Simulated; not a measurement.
# Timings for HgSe: PBE and r²SCAN

The system is a crystal of composition HgSe. A relaxation of the atoms and part of the cell at the r²SCAN level (2 atoms, 9×9×10 k mesh) finished in 98 s, on 2 threads of an AMD EPYC 7R43 (Zen 3). Every run below took under five minutes.

Starting cell: 4 atoms, space group R3m, edges of 9.004 Å, angles of 26.2°, 31.39 Å³ per atom. Relaxation of cell and atoms, run with an electronic-structure code. Settings: plane waves to 420 eV with PAW; a 4×4×4 k mesh; no spin polarisation. PBE took 24 s on 1 thread of an Intel Xeon 6975P-C (Granite Rapids). Result: relaxed volume 36.16 Å³/atom, no gap.

Starting cell: 2 atoms, space group R3m, edges of 4.321, 4.321 and 4.397 Å, angles of 119.4°, 60.6° and 120°, 29.26 Å³ per atom. Relaxation of the atoms and part of the cell, computed with an electronic-structure code. Settings: plane waves to 500 eV with PAW; a 9×9×10 k mesh; no spin polarisation. r²SCAN took 98 s on 2 threads of an AMD EPYC 7R43 (Zen 3). Result: relaxed volume 29.18 Å³/atom, no gap.

The r²SCAN run was launched with `dft run input.yaml --threads 2 --pin off --max-ram 5120MiB --backend cpu --events-out ev --progress --plain --runs-dir out`.

Each time is the wall time of a single run on a shared host, where other jobs can slow it. The program was a development build of December 2026, and later builds may differ in speed. Results belong to these settings; their convergence is not shown here.
